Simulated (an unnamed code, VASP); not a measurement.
# In5Ga3N8 at 2 levels of theory: results, times and hardware

The system is an interface cell of composition In5Ga3N8. A run at the HSE06 level (16 atoms, 4×3×1 k mesh) took 34 s in the unnamed code, on 7 threads of an Arm Neoverse V2.

Cell: 16 atoms, edges of 3.181, 4.498 and 14.412 Å, angles of 90°. Single point with forces, populations and analysis of states, computed with the unnamed code. Settings: plane waves to 420 eV with PAW; a 4×3×1 k mesh; no spin polarisation. HSE06 took 34 s on 7 threads of an Arm Neoverse V2. Result: gap 0.87 eV, largest force 0.121 eV/Å.

The cell is the same as above. Single point with forces and stress, computed with VASP 6.6.1. Settings: plane waves to 520 eV with PAW (Ga_d, In_d, N); a 6×4×2 k mesh; no spin polarisation; PBEsol. Result: no gap, largest force 0.037 eV/Å.

The HSE06 run was launched with `dft run in.yaml --threads 7 --pin off --max-ram 13300MiB --runs-dir r --events-out ev --progress --plain`.

Each time is the wall time of a single run on a shared host, where other jobs can slow it. The times of the unnamed code are those of a development build of December 2026. Gaps lie between the cell's highest filled and lowest empty level on the k mesh. The results hold for the settings shown, and need not be converged.
